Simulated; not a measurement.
# C6H3ClSi at 11 levels of theory: results, times and hardware

C6H3ClSi (SMILES C#C[Si](Cl)(C#C)C#C) has 11 atoms, and is taken here as neutral and with spin multiplicity 1. A run at the CCSD(T)/def2-TZVPP level (312 basis functions) took 17 min, on 4 threads of an Arm Neoverse V2.

Neighbour distances: Si–Cl 2.04 Å, Si–C 1.81 Å, C–C 1.20 Å, C–H 1.07 Å. Single points, run with an electronic-structure code. Each one ran with 4 threads of an Arm Neoverse V2.

| Method | Basis | Energy (hartree) | Correlation energy (hartree) | HOMO–LUMO gap (eV) | Dipole (D) | Wall time | Notes |
| --- | --- | --- | --- | --- | --- | --- | --- |
| LDA | def2-TZVPP (312 functions) | −975.34190 | – | 4.90 | – | 2.1 s |  |
| revPBE-D4 | def2-TZVPP (312 functions) | −979.94988 | – | 4.99 | – | 2.7 s |  |
| B97M-V | def2-TZVPP (312 functions) | −979.94678 | – | 5.45 | – | 11 s |  |
| r²SCAN-D4 | def2-TZVPP (312 functions) | −979.93222 | – | 5.40 | 1.82 | 6.0 s | also forces |
| HSE06-D4 | def2-TZVPP (312 functions) | −979.54197 | – | 6.27 | – | 5.0 s |  |
| LC-ωPBE | def2-TZVPP (312 functions) | −979.70424 | – | 12.07 | – | 3.4 s |  |
| PBE0-D4 | def2-TZVPP (312 functions) | −979.56951 | – | 7.05 | – | 4.4 s |  |
| PBE-QIDH | def2-TZVPP (312 functions) | −979.35478 | – | – | – | 8.5 s | 16 frozen orbitals |
| MP2 | def2-QZVPP (572 functions) | −978.70282 | −1.27031 | – | – | 31 s | 16 frozen orbitals |
| RPA@PBE | def2-TZVPP (312 functions) | −979.20999 | −1.88559 | – | – | 8.0 s | 16 frozen orbitals |
| CCSD(T) | def2-TZVPP (312 functions) | −978.68882 | −1.28670 | – | – | 17 min | 16 frozen orbitals |

On like hardware and at like settings, PBE-QIDH/def2-TZVPP took about 4.1 times as long as LDA/def2-TZVPP, RPA@PBE/def2-TZVPP about 3.9 times and CCSD(T)/def2-TZVPP about 490 times. No ratio to LDA/def2-TZVPP is drawn for r²SCAN-D4/def2-TZVPP or MP2/def2-QZVPP, since the runs differ in settings.

The CCSD(T)/def2-TZVPP run was launched with `dft run in.yaml --threads 4 --pin off --events-out ev --progress --plain --max-ram 11315MiB`.

Times are wall-clock times, each measured once on a shared host, where other jobs can slow it. The program was a development build of December 2026, and later builds may differ in speed. Unless noted, its times include a search for a lower state from other starts. Results belong to these settings; their convergence is not shown here.
